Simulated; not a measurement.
# Timings for CH5Al2F: PBE0, CCSD(T) and more

CH5Al2F (SMILES [F][AlH][CH2][AlH2]) has 9 atoms, and is taken here as neutral and with spin multiplicity 1. A run at the CCSD(T)/def2-SVP level (89 basis functions) took 5.1 s, on 1 thread of an Arm Neoverse V1. Every run below took under a minute.

Neighbour distances: Al–F 1.67 Å, Al–C 1.93 to 1.94 Å, Al–H 1.58 to 1.59 Å, C–H 1.11 Å. Single points, computed with an electronic-structure code. Hardware for each run: 1 thread of an Arm Neoverse V1.

| Method | Basis | Energy (hartree) | Correlation energy (hartree) | HOMO–LUMO gap (eV) | Dipole (D) | Wall time | Notes |
| --- | --- | --- | --- | --- | --- | --- | --- |
| PBE0 | def2-TZVPD (208 functions) | −625.57744 | – | 6.41 | 2.10 | 12 s | also forces |
| MP2 | def2-TZVPP (216 functions) | −624.79107 | −0.58882 | – | – | 6.0 s | 12 frozen orbitals |
| CCSD(T) | def2-SVP (89 functions) | −624.37009 | −0.51024 | – | – | 5.1 s | 12 frozen orbitals |

No ratio to PBE0/def2-TZVPD is drawn for MP2/def2-TZVPP or CCSD(T)/def2-SVP, since the runs differ in settings.

The CCSD(T)/def2-SVP run was launched with `dft run input.yaml --threads 1 --pin off --max-ram 2610MiB --events-out events.jsonl --progress --plain --runs-dir runs`.

Times are wall-clock times, each measured once on a host shared with other jobs, which makes it rough. The times of the program are those of a development build of December 2026. Unless noted, its times include a search for a lower state from other starts. Results belong to these settings; their convergence is not shown here.
